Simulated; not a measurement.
# SrCd2Si2: results and run times by method

The system is a crystal of composition SrCd2Si2. A run at the r²SCAN level (5 atoms, 8×8×8 k mesh) finished in 1.7 min, on 1 thread of an Arm Neoverse V1, building on an earlier run.

Starting cell: 5 atoms, space group I4/mmm, edges of 4.571, 4.571 and 6.353 Å, angles of 68.9°, 68.9° and 90°, 22.86 Å³ per atom. Relaxation of cell and atoms, run with an electronic-structure code. Settings: plane waves to 420 eV with PAW; a 4×4×4 k mesh; no spin polarisation. PBE took 25 s on 1 thread of an Intel Xeon Platinum 8259CL (Cascade Lake). Result: relaxed volume 22.99 Å³/atom, no gap.

Another cell: 5 atoms, space group I4/mmm, edges of 4.496, 4.496 and 6.556 Å, angles of 69.9°, 69.9° and 90°, 23.18 Å³ per atom. Single point with forces, stress, bands on a path, DOS, Bader charges, populations and fields on a grid, run with an electronic-structure code. Settings: plane waves to 500 eV with PAW; an 8×8×8 k mesh; no spin polarisation; started from an earlier run. r²SCAN took 1.7 min on 1 thread of an Arm Neoverse V1. Result: no gap, pressure −1.5 GPa, largest force 0.438 eV/Å.

The r²SCAN run was launched with `dft run input.yaml --threads 1 --pin off --max-ram 2560MiB --backend cpu --events-out ev --progress --plain --runs-dir out`.

Each time is the wall time of a single run on a host shared with other jobs, which makes it rough. The times of the program are those of a development build of December 2026. The results hold for the settings shown, and need not be converged.
